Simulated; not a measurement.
# Ba4O5: results and run times by method

Ba4O5 has 9 atoms, and is taken here as neutral and with spin multiplicity 1. A run at the RPA@PBE/def2-TZVP level (315 basis functions) took 23 s, on 4 threads of an Arm Neoverse V1, building on an earlier run.

Neighbour distances: Ba–Ba 3.65 to 3.78 Å, Ba–O 2.39 to 2.61 Å, O–O 1.48 Å. Single points, computed with an electronic-structure code. Settings: def2-TZVP (315 functions); no search from other starts; core potential; started from an earlier run. Each one ran with 4 threads of an Arm Neoverse V1.

| Method | Energy (hartree) | Correlation energy (hartree) | HOMO–LUMO gap (eV) | Wall time | Notes |
| --- | --- | --- | --- | --- | --- |
| PBE-D4 | −478.36555 | – | 2.09 | 13 s |  |
| r²SCAN-D4 | −478.51896 | – | 2.65 | 21 s |  |
| PBE0-D4 | −478.23028 | – | 3.87 | 13 s |  |
| r²SCANh-D4 | −478.43694 | – | 3.30 | 19 s |  |
| PBE-QIDH | −477.87530 | – | – | 24 s | 5 frozen orbitals |
| MP2 | −477.19191 | −1.99790 | – | 12 s | 5 frozen orbitals |
| RPA@PBE | −478.02828 | −2.97668 | – | 23 s | 5 frozen orbitals |

No ratio to PBE-D4 is drawn for the higher levels, because of a start from an earlier run.

The RPA@PBE run was launched with `dft run in.yaml --threads 4 --pin off --events-out ev --progress --plain --max-ram 4787MiB`.

Times are wall-clock times, each measured once on a shared host, where other jobs can slow it. The times of the program are those of a development build of December 2026. Results belong to these settings; their convergence is not shown here.
